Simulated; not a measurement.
# Timings for C2H9N: PBE, CCSD(T) and more

C2H9N (SMILES CC.N) has 12 atoms, and is taken here as neutral and with spin multiplicity 1. A run at the CCSD(T)/def2-TZVPPD level (264 basis functions) finished in 97 s, on 4 threads of an Arm Neoverse V1.

Neighbour distances: C–C 1.52 Å, N–H 1.01 Å, C–H 1.09 Å. No bond of normal length joins NH3 and C2H6, which come within 2.73 Å. Single points, computed with an electronic-structure code. Each one ran with 4 threads of an Arm Neoverse V1.

| Method | Basis | Energy (hartree) | Correlation energy (hartree) | Wall time | Notes |
| --- | --- | --- | --- | --- | --- |
| PBE-D4 | def2-TZVPPD (264 functions) | −136.25062 | – | 1.6 s |  |
| revPBE-D4 | def2-TZVPPD (264 functions) | −136.41516 | – | 1.8 s |  |
| B97M-V | def2-TZVPPD (264 functions) | −136.43153 | – | 6.5 s |  |
| r²SCAN-D4 | def2-TZVPPD (264 functions) | −136.35237 | – | 2.9 s |  |
| HF | STO-3G (24 functions) | −133.75974 | – | 0.10 s |  |
| B3LYP-D4 | def2-TZVPPD (264 functions) | −136.46309 | – | 2.1 s |  |
| HSE06-D4 | def2-TZVPPD (264 functions) | −136.26470 | – | 2.0 s |  |
| ωB97M-V | def2-TZVPPD (264 functions) | −136.34944 | – | 6.0 s |  |
| B2PLYP | def2-TZVPPD (264 functions) | −136.31313 | – | 4.3 s | 3 frozen orbitals |
| MP2 | def2-QZVPPD (486 functions) | −136.13570 | −0.64607 | 20 s | 3 frozen orbitals |
| CCSD(T) | def2-TZVPPD (264 functions) | −136.15733 | −0.67425 | 97 s | 3 frozen orbitals |

With matching settings and hardware, ωB97M-V/def2-TZVPPD took about 3.8 times as long as PBE-D4/def2-TZVPPD, B2PLYP/def2-TZVPPD about 2.7 times and CCSD(T)/def2-TZVPPD about 61 times. No ratio to PBE-D4/def2-TZVPPD is drawn for MP2/def2-QZVPPD, since the runs differ in settings.

The CCSD(T)/def2-TZVPPD run was launched with `dft run in.yaml --threads 4 --pin off --events-out ev --progress --plain --max-ram 9574MiB`.

Times are wall-clock times, each measured once on a host shared with other jobs, which makes it rough. The program was a development build of December 2026, and later builds may differ in speed. Unless noted, its times include a search for a lower state from other starts. Results belong to these settings; their convergence is not shown here.
